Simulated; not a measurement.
# Timings for C5H7ClOS: r²SCAN, CCSD(T) and more

C5H7ClOS (SMILES CC(S)=C(C=O)CCl) has 15 atoms, and is taken here as neutral and with spin multiplicity 1. A run at the CCSD(T)/def2-SVP level (155 basis functions) took 35 s, on 2 threads of an AMD EPYC 9R45 (Zen 5). Every run below took under a minute.

Neighbour distances include: C–Cl 1.82 Å, C–S 1.74 Å, C–O 1.21 Å, C–C 1.37 to 1.50 Å. Single points, run with an electronic-structure code. Each one ran with 2 threads of an AMD EPYC 9R45 (Zen 5).

| Method | Basis | Energy (hartree) | Correlation energy (hartree) | Wall time | Notes |
| --- | --- | --- | --- | --- | --- |
| MP2 | def2-TZVPP (368 functions) | −1126.82307 | −1.42192 | 14 s | 16 frozen orbitals |
| CCSD(T) | def2-SVP (155 functions) | −1126.03904 | −1.23782 | 35 s | 16 frozen orbitals |

No cost ratio is given, since the runs differ in settings.

Another geometry was used too. Neighbour distances include: C–Cl 1.81 Å, C–S 1.72 Å, C–O 1.23 Å, C–C 1.38 to 1.49 Å. Single point, computed with an electronic-structure code. Settings: def2-SVP (155 functions); no search from other starts. r²SCAN-D4 took 2.0 s on 2 threads of an AMD EPYC 9R45 (Zen 5). Result: energy −1127.67260 hartree, HOMO–LUMO gap 3.26 eV.

The CCSD(T)/def2-SVP run was launched with `dft run input.yaml --threads 2 --pin off --max-ram 5220MiB --events-out events.jsonl --progress --plain --runs-dir runs`.

Each time is the wall time of a single run on a shared host, where other jobs can slow it. The program was a development build of December 2026, and later builds may differ in speed. Unless noted, its times include a search for a lower state from other starts. Results belong to these settings; their convergence is not shown here.
